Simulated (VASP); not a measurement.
LiGeN: results and run times by method

The system is a crystal of composition LiGeN. A run at the r²SCAN level (3 atoms, 12×12×12 k mesh) needed 27 min in VASP, with 1 MPI rank on an Intel Xeon.

Cell: 3 atoms, space group R3m, edges of 5.131 Å, angles of 34.1°, 12.62 Å³ per atom. Single points with forces and stress, computed with VASP 6.6.1. Settings: a 12×12×12 k mesh; no spin polarisation.

Method  Basis                         Gap (eV)  Pressure (GPa)  Largest force (eV/Å)  Wall time  Hardware
PBE     PAW (Ge_d, Li_sv, N), 750 eV  1.55      −0.1            0.019                 6.7 min    1 MPI rank, AMD EPYC (Zen 5)
r²SCAN  PAW (Ge_d, Li_sv, N), 830 eV  1.85      −2.9            0.390                 27 min     1 MPI rank, Intel Xeon

No cost ratio is given, since the runs differ in hardware and settings. The time of r²SCAN includes a first step with PBE, which took 4.9 min.

Each step of the r²SCAN run was launched with:
    mpirun -np 1 vasp_std > vasp.out

Times are wall-clock times, each measured once on a host shared with other jobs, which makes it rough. Gaps are read on the k mesh, which can miss the band edges. The results hold for the settings shown, and need not be converged.
